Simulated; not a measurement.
# Timings for CH5NO2W: B3LYP5 and PBE0

CH5NO2W has 10 atoms, and is taken here with a charge of −1 and with spin multiplicity 2. A run at the PBE0/def2-TZVPD level (242 basis functions) finished in 16 s, on 2 threads of an Arm Neoverse V2.

Neighbour distances include: W–O 1.71 Å, W–N 1.94 Å, W–C 2.12 Å, N–H 1.01 Å. Single point, computed with an electronic-structure code. Settings: def2-TZVPP (250 functions); unrestricted; core potential. B3LYP5 took 10 s on 4 threads of an Arm Neoverse V2. Result: energy −313.51579 hartree.

Another geometry was used too. Neighbour distances include: W–O 1.71 Å, W–N 1.94 Å, W–C 2.11 Å, N–H 1.02 Å. Single point, run with an electronic-structure code. Settings: def2-TZVPD (242 functions); unrestricted; no search from other starts; core potential. PBE0 took 16 s on 2 threads of an Arm Neoverse V2. Result: energy −313.37814 hartree.

The PBE0/def2-TZVPD run was launched with `dft run input.yaml --threads 2 --pin off --max-ram 5220MiB --events-out events.jsonl --progress --plain --runs-dir runs`.

Times are wall-clock times, each measured once on a host shared with other jobs, which makes it rough. The times of the program are those of a development build of December 2026. Unless noted, its times include a search for a lower state from other starts. Results belong to these settings; their convergence is not shown here.
